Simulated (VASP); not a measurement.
# MgCuC2O6: results and run times by method

The system is a periodic cell of composition MgCuC2O6. A run at the r²SCAN level (10 atoms, 6×6×6 k mesh) took 9.1 min in VASP, with 1 MPI rank on an Intel Xeon Platinum 8488C (Sapphire Rapids).

Cell: 10 atoms, edges of 4.547, 4.547 and 5.614 Å, angles of 113.9°, 113.9° and 60°, 8.89 Å³ per atom. Single points with forces and stress, run with VASP 6.6.1. Settings: no spin polarisation.
- revPBE (plane waves to 600 eV with PAW (C, Cu, Mg, O); 5×5×5 mesh; symmetry off): 6.7 min with 1 MPI rank on an Intel Xeon; no gap, pressure 51.8 GPa, largest force 5.250 eV/Å
- r²SCAN (plane waves to 520 eV with PAW (C, Cu, Mg, O); 6×6×6 mesh): 9.1 min with 1 MPI rank on an Intel Xeon Platinum 8488C (Sapphire Rapids); no gap, pressure 44.5 GPa, largest force 5.098 eV/Å

No cost ratio is given, since the runs differ in hardware and settings. The forces show that the atoms are well away from equilibrium. The time of r²SCAN includes a first step with PBE, which took 3.2 min.

Each step of the r²SCAN run was launched with `mpirun -np 1 vasp_std > vasp.out`.

Each time is the wall time of a single run on a host shared with other jobs, which makes it rough. The results hold for the settings shown, and need not be converged.
